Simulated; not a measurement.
How long does PBE0 take for C12H16Zr?

C12H16Zr has 29 atoms, and is taken here as neutral and with spin multiplicity 3, which need not be its ground state. A run at the PBE0-D4/def2-SVP level (279 basis functions) finished in 81 s, on 4 threads of an Arm Neoverse V1. Every run below took under five minutes.

Neighbour distances: Zr–C 2.47 to 2.54 Å, C–C 1.43 to 1.50 Å, Zr–H 1.88 Å, C–H 1.10 to 1.11 Å. Single points, computed with an electronic-structure code. Settings: def2-SVP (279 functions); unrestricted; no search from other starts; core potential. Each one ran with 4 threads of an Arm Neoverse V1.

Method     Energy (hartree)  Wall time  Notes
PBE-D4     −512.97104        39 s       started from an earlier run
r²SCAN-D4  −513.29832        94 s       started from an earlier run
PBE0-D4    −513.00479        81 s

No ratio to PBE-D4 is drawn for r²SCAN-D4 or PBE0-D4, because of different settings or a start from an earlier run.

The PBE0-D4 run was launched with:
    dft run in.yaml --threads 4 --pin off --events-out ev --progress --plain --max-ram 6963MiB

Times are wall-clock times, each measured once on a shared host, where other jobs can slow it. The times of the program are those of a development build of December 2026. Results belong to these settings; their convergence is not shown here.
